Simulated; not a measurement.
# TiAs2 at 3 levels of theory: results, times and hardware

The system is a crystal of composition TiAs2. A run at the r²SCAN level (3 atoms, 12×12×6 k mesh) needed 12 s, on 2 threads of an Arm Neoverse V1. Every run below took under a minute.

Cell: 3 atoms, space group P-3m1, edges of 3.200, 3.200 and 6.107 Å, angles of 90°, 90° and 120°, 18.05 Å³ per atom. Single points with forces, stress and populations, computed with an electronic-structure code. Settings: a 12×12×6 k mesh; no spin polarisation. Hardware for each run: 2 threads of an Arm Neoverse V1.

| Method | Basis | Gap (eV) | Pressure (GPa) | Largest force (eV/Å) | Wall time | Notes |
| --- | --- | --- | --- | --- | --- | --- |
| LDA | PAW, 420 eV | none | −7.0 | 0.256 | 4.6 s |  |
| PBEsol | PAW, 420 eV | none | −4.5 | 0.067 | 4.7 s |  |
| r²SCAN | PAW, 500 eV | none | −1.0 | 0.264 | 12 s | also fields on a grid |

No ratio to LDA is drawn for r²SCAN, since the runs differ in settings.

The r²SCAN run was launched with `dft run input.yaml --threads 2 --pin off --max-ram 2662MiB --backend cpu --events-out ev --progress --plain --runs-dir out`.

Each time is the wall time of a single run on a shared host, where other jobs can slow it. The program was a development build of December 2026, and later builds may differ in speed. The results hold for the settings shown, and need not be converged.
